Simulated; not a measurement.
# C2H5F3GeO at 3 levels of theory: results, times and hardware

C2H5F3GeO (SMILES [CH3][Ge]([F])([F])[O]CF) has 12 atoms, and is taken here as neutral and with spin multiplicity 1. A run at the CCSD(T)/def2-SVP level (141 basis functions) needed 54 s, on 2 threads of an Intel Xeon Platinum 8375C (Ice Lake). Every run below took under a minute.

Neighbour distances include: Ge–F 1.72 to 1.73 Å, Ge–O 1.77 Å, Ge–C 1.91 Å, C–F 1.38 Å. Single points, computed with an electronic-structure code. Hardware for each run: 2 threads of an Intel Xeon Platinum 8375C (Ice Lake).

| Method | Basis | Energy (hartree) | Correlation energy (hartree) | Wall time | Notes |
| --- | --- | --- | --- | --- | --- |
| MP2 | def2-TZVPP (304 functions) | −2529.09289 | −1.57350 | 18 s | 15 frozen orbitals |
| CCSD(T) | def2-SVP (141 functions) | −2527.98129 | −1.29666 | 54 s | 15 frozen orbitals |

No ratio is drawn from the two times, since the runs differ in settings.

Another geometry was used too. Neighbour distances include: Ge–F 1.72 to 1.75 Å, Ge–O 1.76 Å, Ge–C 1.97 Å, C–F 1.38 Å. Single point, run with an electronic-structure code. Settings: def2-SVP (141 functions); no search from other starts. r²SCAN-D4 took 2.4 s on 2 threads of an Intel Xeon Platinum 8375C (Ice Lake). Result: energy −2530.25642 hartree, HOMO–LUMO gap 7.04 eV.

The CCSD(T)/def2-SVP run was launched with `dft run input.yaml --threads 2 --pin off --max-ram 6090MiB --events-out events.jsonl --progress --plain --runs-dir runs`.

Times are wall-clock times, each measured once on a host shared with other jobs, which makes it rough. The times of the program are those of a development build of December 2026. Unless noted, its times include a search for a lower state from other starts. Results belong to these settings; their convergence is not shown here.
